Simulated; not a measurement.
# SnNH6: results and run times by method

SnNH6 has 8 atoms, and is taken here as neutral and with spin multiplicity 2. A geometry optimisation at the r²SCANh/def2-SVP level (70 basis functions) took 44 s, on 2 threads of an Arm Neoverse V1.

Neighbour distances at the start: Sn–H 1.71 to 1.73 Å, N–H 1.03 Å. No bond of normal length joins SnH4 and NH2, which come within 2.26 Å. Geometry optimisation, computed with an electronic-structure code. Settings: def2-SVP (70 functions); unrestricted; core potential. r²SCANh took 44 s on 2 threads of an Arm Neoverse V1. Result: energy −272.51675 hartree, dipole 1.81 D.

Neighbour distances at the start: Sn–H 1.71 to 1.73 Å, N–H 1.02 Å. No bond of normal length joins SnH4 and NH2, which come within 2.27 Å. Geometry optimisation, computed with an electronic-structure code. Settings: def2-SVP (70 functions); unrestricted; core potential. HF took 21 s on 1 thread of an Arm Neoverse V2. Result: energy −271.15111 hartree, dipole 2.24 D.

The r²SCANh run was launched with `dft run input.yaml --threads 2 --pin off --max-ram 3072MiB --backend cpu --events-out ev --progress --plain --runs-dir out`.

Each time is the wall time of a single run on a shared host, where other jobs can slow it. The program was a development build of December 2026, and later builds may differ in speed. Unless noted, its times include a search for a lower state from other starts. The results hold for the settings shown, and need not be converged.
